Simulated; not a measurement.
# How long does HSE06 take for SnGe3O8?

The system is a crystal of composition SnGe3O8. A run at the HSE06 level (12 atoms, 4×4×4 k mesh) needed 82 s, on one NVIDIA H100 GPU and 2 threads of an AMD EPYC 7R13 (Zen 3). Every run below took under five minutes.

Cell: 12 atoms, space group Pmm2, edges of 3.640, 6.006 and 5.922 Å, angles of 90°, 10.79 Å³ per atom. Single points with forces, stress and bands on a path, computed with an electronic-structure code. Settings: no spin polarisation. Each run used one NVIDIA H100 GPU and 2 threads of an AMD EPYC 7R13 (Zen 3).
- PBE (plane waves to 420 eV with PAW; 8×4×4 mesh): 8.2 s; gap 1.88 eV, pressure 8.9 GPa, largest force 0.618 eV/Å
- r²SCAN (plane waves to 500 eV with PAW; 8×4×4 mesh; also fields on a grid): 8.8 s; gap 2.45 eV, pressure 0.0 GPa, largest force 0.001 eV/Å
- HSE06 (plane waves to 420 eV with PAW; 4×4×4 mesh): 82 s; gap 3.58 eV, pressure −1.5 GPa, largest force 0.315 eV/Å
- PBE0 (plane waves to 420 eV with PAW; 4×4×4 mesh): 99 s; gap 4.29 eV, pressure −1.6 GPa, largest force 0.315 eV/Å

No ratio to PBE is drawn for r²SCAN, HSE06 or PBE0, since the runs differ in settings.

Starting cell: 12 atoms, space group Pmm2, edges of 3.768, 5.983 and 6.523 Å, angles of 90°, 12.25 Å³ per atom. Relaxations of cell and atoms, run with an electronic-structure code. Settings: a 6×4×4 k mesh; no spin polarisation. Hardware for each run: one NVIDIA H100 GPU and 2 threads of an AMD EPYC 7R13 (Zen 3).
- PBEsol (plane waves to 420 eV with PAW): 78 s; relaxed volume 10.94 Å³/atom, gap 1.75 eV
- r²SCAN (plane waves to 500 eV with PAW): 45 s; relaxed volume 10.79 Å³/atom, gap 2.45 eV

No ratio is drawn from the two times, since the runs differ in settings.

Each time is the wall time of a single run on a host shared with other jobs, which makes it rough. Other jobs may have used the GPU too. The times of the program are those of a development build of December 2026. Gaps are read on the k mesh, which can miss the band edges. The results hold for the settings shown, and need not be converged.
